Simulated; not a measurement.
# TlAlSe2 at 5 levels of theory: results, times and hardware

The system is a crystal of composition TlAlSe2. A run at the HSE06 level (8 atoms, 4×4×4 k mesh) finished in 1.9 min, on one NVIDIA H100 GPU and 2 threads of an AMD EPYC 7R13 (Zen 3).

Cell: 8 atoms, space group I4/mcm, edges of 6.532 Å, angles of 103.7°, 103.7° and 121.8°, 25.86 Å³ per atom. Single points with forces, stress and bands on a path, computed with an electronic-structure code. Settings: no spin polarisation.
- PBE (plane waves to 420 eV with PAW; 6×6×6 mesh): 12 s on 2 threads of an AMD EPYC 7R13 (Zen 3); gap 0.49 eV, pressure 2.1 GPa, largest force 0.182 eV/Å
- r²SCAN (plane waves to 500 eV with PAW; 6×6×6 mesh): 16 s on 2 threads of an AMD EPYC 7R13 (Zen 3); gap 0.84 eV, pressure 0.8 GPa, largest force 0.054 eV/Å
- HSE06 (plane waves to 420 eV with PAW; 4×4×4 mesh): 1.9 min on one NVIDIA H100 GPU and 2 threads of an AMD EPYC 7R13 (Zen 3); gap 1.02 eV, pressure 0.9 GPa, largest force 0.083 eV/Å
- PBE0 (plane waves to 420 eV with PAW; 4×4×4 mesh): 2.3 min on one NVIDIA H100 GPU and 2 threads of an AMD EPYC 7R13 (Zen 3); gap 1.64 eV, pressure 0.8 GPa, largest force 0.086 eV/Å

No ratio to PBE is drawn for r²SCAN, HSE06 or PBE0, since the runs differ in hardware or settings.

Starting cell: 8 atoms, space group I4/mcm, edges of 6.504 Å, angles of 103.8°, 103.8° and 121.6°, 25.57 Å³ per atom. Relaxation of cell and atoms, computed with an electronic-structure code. Further output: fields on a grid. Settings: plane waves to 500 eV with PAW; a 6×6×6 k mesh; no spin polarisation. r²SCAN+rVV10 took 81 s on 2 threads of an AMD EPYC 7R13 (Zen 3). Result: relaxed volume 25.86 Å³/atom, gap 0.81 eV.

The r²SCAN+rVV10 run was launched with `dft run input.yaml --threads 2 --pin off --max-ram 29491MiB --backend cpu --events-out ev --progress --plain --runs-dir out`.

Times are wall-clock times, each measured once on a shared host, where other jobs can slow it. Other jobs may have used the GPU too. The times of the program are those of a development build of December 2026. Gaps are read on the k mesh, which can miss the band edges. Results belong to these settings; their convergence is not shown here.
